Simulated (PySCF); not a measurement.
# Timings for C4H5N: BP86 and PBE0

C4H5N (SMILES C#CC1CN1) has 10 atoms, and is taken here as neutral and with spin multiplicity 1. An NMR calculation at the PBE0/pcSseg-1 level (110 basis functions) took 10 s in PySCF, on 1 thread of an Arm Neoverse N1.

Neighbour distances: C–N 1.44 to 1.45 Å, C–C 1.20 to 1.49 Å, N–H 1.02 Å, C–H 1.05 to 1.09 Å. NMR calculations, run with PySCF 2.14.0 (with in-house routines). Settings: pcSseg-1 (110 functions); density fitting. Each one ran with 1 thread of an Arm Neoverse N1.
- BP86 (continuum solvent, dimethylsulfoxide): 8.9 s; mean C shielding 128.9 ppm, mean H shielding 29.91 ppm, HOMO–LUMO gap 5.48 eV
- PBE0 (continuum solvent, chloroform): 10 s; mean C shielding 133.5 ppm, mean H shielding 30.03 ppm, HOMO–LUMO gap 7.84 eV

No ratio is drawn from the two times, since the runs differ in settings.

Each time is the wall time of a single run on a host shared with other jobs, which makes it rough. Results belong to these settings; their convergence is not shown here.
